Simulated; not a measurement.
# Timings for C7H5Br: r²SCAN, CCSD(T) and more

C7H5Br (SMILES C#CC1=CCC(Br)=C1) has 13 atoms, and is taken here as neutral and with spin multiplicity 1. A run at the CCSD(T)/def2-SVP level (155 basis functions) needed 90 s, on 2 threads of an Arm Neoverse V2.

Neighbour distances: C–Br 1.88 Å, C–C 1.21 to 1.50 Å, C–H 1.07 to 1.11 Å. Single points, run with an electronic-structure code. Hardware for each run: 2 threads of an Arm Neoverse V2.
- MP2 (def2-TZVPP, 335 functions; 16 frozen orbitals): 21 s; energy −2841.76107 hartree, correlation energy −1.36616 hartree
- CCSD(T) (def2-SVP, 155 functions; 16 frozen orbitals): 90 s; energy −2841.00726 hartree, correlation energy −1.22263 hartree

No ratio is drawn from the two times, since the runs differ in settings.

Another geometry was used too. Neighbour distances: C–Br 1.88 Å, C–C 1.20 to 1.49 Å, C–H 1.05 to 1.09 Å. Single point, run with an electronic-structure code. Settings: def2-SVP (155 functions); no search from other starts. r²SCAN-D4 took 3.3 s on 2 threads of an Arm Neoverse V2. Result: energy −2843.12720 hartree, HOMO–LUMO gap 3.48 eV.

The CCSD(T)/def2-SVP run was launched with `dft run input.yaml --threads 2 --pin off --max-ram 5220MiB --events-out events.jsonl --progress --plain --runs-dir runs`.

Each time is the wall time of a single run on a shared host, where other jobs can slow it. The program was a development build of December 2026, and later builds may differ in speed. Unless noted, its times include a search for a lower state from other starts. The results hold for the settings shown, and need not be converged.
